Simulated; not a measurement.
# Li2GdTl: results and run times by method

The system is a crystal of composition Li2GdTl. A relaxation of cell and atoms at the r²SCAN level (4 atoms, 12×12×12 k mesh) took 3.2 min, on 1 thread of an Arm Neoverse V1. Every run below took under five minutes.

Starting cell: 4 atoms, space group Fm-3m, edges of 4.844 Å, angles of 60°, 20.09 Å³ per atom. Relaxations of cell and atoms, run with an electronic-structure code. Further output: populations. Settings: a 12×12×12 k mesh; spin-polarised. Each one ran with 1 thread of an Arm Neoverse V1.

| Method | Basis | Relaxed volume (Å³/atom) | Gap (eV) | Net moment (μB) | Wall time |
| --- | --- | --- | --- | --- | --- |
| PBE | PAW, 420 eV | 20.80 | none | 7.09 | 98 s |
| r²SCAN | PAW, 500 eV | 20.23 | none | 7.17 | 3.2 min |

No cost ratio is given, since the runs differ in settings.

The r²SCAN run was launched with `dft run input.yaml --threads 1 --pin off --max-ram 2560MiB --backend cpu --events-out ev --progress --plain --runs-dir out`.

Each time is the wall time of a single run on a shared host, where other jobs can slow it. The program was a development build of December 2026, and later builds may differ in speed. With spin, its times can include a search for a lower state. Some runs may not have reached the lowest state. Results belong to these settings; their convergence is not shown here.
